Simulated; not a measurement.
# Timings for CH2OSSn: r²SCAN, CCSD(T) and more

CH2OSSn has 6 atoms, and is taken here as neutral and with spin multiplicity 1. A run at the CCSD(T)/def2-TZVP level (161 basis functions) finished in 81 s, on 2 threads of an Intel Xeon at 2.5 GHz (Skylake/Cascade Lake). Every run below took under five minutes.

Neighbour distances: Sn–S 2.26 Å, C–O 1.21 Å, C–H 1.11 to 1.12 Å. No bond of normal length joins CH2O and SnS, which come within 2.64 Å. Single points, run with an electronic-structure code. Settings: core potential. Hardware for each run: 2 threads of an Intel Xeon at 2.5 GHz (Skylake/Cascade Lake).
- PBE0 (def2-TZVPD, 197 functions; also forces): 14 s; energy −726.84810 hartree, HOMO–LUMO gap 4.28 eV, dipole 3.54 D
- CCSD(T) (def2-TZVP, 161 functions; 11 frozen orbitals): 81 s; energy −725.77366 hartree, correlation energy −0.91219 hartree

No cost ratio is given, since the runs differ in settings.

Another geometry was used too. Neighbour distances: Sn–S 2.25 Å, C–O 1.21 Å, C–H 1.10 Å. No bond of normal length joins CH2O and SnS, which come within 2.56 Å. Single point, computed with an electronic-structure code. Settings: def2-SVP (82 functions); no search from other starts; core potential. r²SCAN-D4 took 2.4 s on 2 threads of an Intel Xeon at 2.5 GHz (Skylake/Cascade Lake). Result: energy −726.81135 hartree, HOMO–LUMO gap 2.27 eV.

The CCSD(T)/def2-TZVP run was launched with `dft run input.yaml --threads 2 --pin off --max-ram 4350MiB --events-out events.jsonl --progress --plain --runs-dir runs`.

Each time is the wall time of a single run on a shared host, where other jobs can slow it. The program was a development build of December 2026, and later builds may differ in speed. Unless noted, its times include a search for a lower state from other starts. Results belong to these settings; their convergence is not shown here.
